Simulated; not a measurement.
# How long does PBE0 take for Ca6O6?

Ca6O6 has 12 atoms, and is taken here as neutral and with spin multiplicity 1. A run at the PBE0-D4/def2-TZVP level (402 basis functions) took 61 s, on 4 threads of an Arm Neoverse V1, building on an earlier run.

Neighbour distances: Ca–Ca 3.31 to 4.10 Å, Ca–O 1.96 to 2.52 Å, O–O 1.51 to 1.54 Å. Single points, computed with an electronic-structure code. Settings: def2-TZVP (402 functions); no search from other starts; started from an earlier run. Each run used 4 threads of an Arm Neoverse V1.

| Method | Energy (hartree) | HOMO–LUMO gap (eV) | Dipole (D) | Wall time | Notes |
| --- | --- | --- | --- | --- | --- |
| PBE-D4 | −4515.60242 | 0.00 | 3.01 | 19 s | also forces |
| r²SCAN-D4 | −4516.92604 | 0.00 | – | 33 s |  |
| PBE0-D4 | −4515.79418 | 0.29 | – | 61 s |  |

No ratio to PBE-D4 is drawn for r²SCAN-D4 or PBE0-D4, since the runs differ in settings.

The PBE0-D4 run was launched with `dft run in.yaml --threads 4 --pin off --events-out ev --progress --plain --max-ram 6963MiB`.

Each time is the wall time of a single run on a shared host, where other jobs can slow it. The program was a development build of December 2026, and later builds may differ in speed. The results hold for the settings shown, and need not be converged.
